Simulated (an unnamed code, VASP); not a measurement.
# ScTlTe2: results and run times by method

The system is a crystal of composition ScTlTe2. A relaxation of cell and atoms at the r²SCAN+rVV10 level (8 atoms, 4×4×4 k mesh) needed 79 s in the unnamed code, on 4 threads of an Arm Neoverse V2.

Starting cell: 8 atoms, space group I-42d, edges of 7.148 Å, angles of 111.9°, 111.9° and 104.7°, 34.96 Å³ per atom. Relaxation of cell and atoms, computed with the unnamed code. Settings: plane waves to 500 eV with PAW; a 4×4×4 k mesh; no spin polarisation. r²SCAN+rVV10 took 79 s on 4 threads of an Arm Neoverse V2. Result: relaxed volume 36.47 Å³/atom, gap 1.86 eV.

The cell is the same as at the start above. Single point with forces, stress and fields on a grid, run with VASP 6.6.1. Settings: plane waves to 500 eV with PAW (Sc_sv, Te, Tl_d); a 6×6×6 k mesh; no spin polarisation; PBEsol. Result: gap 1.39 eV, pressure 0.1 GPa, largest force 0.021 eV/Å.

The r²SCAN+rVV10 run was launched with `dft run input.yaml --threads 4 --pin off --max-ram 4608MiB --backend cpu --events-out ev --progress --plain --runs-dir out`.

Each time is the wall time of a single run on a shared host, where other jobs can slow it. The times of the unnamed code are those of a development build of December 2026. Gaps are read on the k mesh, which can miss the band edges. The results hold for the settings shown, and need not be converged.
